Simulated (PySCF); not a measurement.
# How long does B3LYP take for Tl2Br2?

Tl2Br2 has 4 atoms, and is taken here as neutral and with spin multiplicity 1. A run at the B3LYP level (116 basis functions) took 6.4 s in PySCF, on 2 threads of an AMD EPYC 7B13 (Zen 3), building on an earlier run. Every run below took under ten seconds.

Neighbour distances: Tl–Br 2.95 Å. Single points with forces, run with PySCF 2.14.0. Settings: Tl def2-SVP with ECP60, Br def2-SVP (116 functions); density fitting; started from an earlier run. Each one ran with 2 threads of an AMD EPYC 7B13 (Zen 3).
- BLYP: 7.3 s; energy −5492.93230 hartree, HOMO–LUMO gap 3.41 eV
- BP86: 7.0 s; energy −5493.76509 hartree, HOMO–LUMO gap 3.60 eV
- B3LYP: 6.4 s; energy −5493.10316 hartree, HOMO–LUMO gap 4.72 eV
- TPSSh: 8.0 s; energy −5492.65197 hartree, HOMO–LUMO gap 4.42 eV

No ratio to BLYP is drawn for B3LYP or TPSSh, because of a start from an earlier run.

The B3LYP run was launched with `OMP_NUM_THREADS=2 python run.py`.

Times are wall-clock times, each measured once on a host shared with other jobs, which makes it rough. Results belong to these settings; their convergence is not shown here.
